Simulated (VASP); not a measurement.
# TaGe3 at 2 levels of theory: results, times and hardware

The system is a crystal of composition TaGe3. A run at the r²SCAN level (4 atoms, 10×10×10 k mesh) needed 8.3 min in VASP, with 1 MPI rank on an Intel Xeon.

Starting cell: 4 atoms, space group I4/mmm, edges of 5.256 Å, angles of 135.6°, 135.6° and 64.7°, 17.55 Å³ per atom. Relaxation of cell and atoms, run with VASP 6.6.1. Settings: plane waves to 600 eV with PAW (Ge_d, Ta_pv); a 16×16×16 k mesh; no spin polarisation. PBE took 42 min with 4 MPI ranks on a virtual AMD Turin. Result: relaxed volume 17.55 Å³/atom, no gap.

A busy host probably lengthened the run of PBE.

Another cell: 4 atoms, space group I4/mmm, edges of 3.763, 3.763 and 5.175 Å, angles of 68.7°, 68.7° and 90°, 15.71 Å³ per atom. Single point with forces and stress, run with VASP 6.6.1. Settings: plane waves to 550 eV with PAW (Ge_d, Ta_pv); a 10×10×10 k mesh; no spin polarisation. r²SCAN took 8.3 min with 1 MPI rank on an Intel Xeon. Result: no gap, pressure 11.7 GPa.

The time of r²SCAN includes a first step with PBE, which took 1.7 min.

Each step of the r²SCAN run was launched with `mpirun -np 1 vasp_std > vasp.out`.

Each time is the wall time of a single run on a host shared with other jobs, which makes it rough. The results hold for the settings shown, and need not be converged.
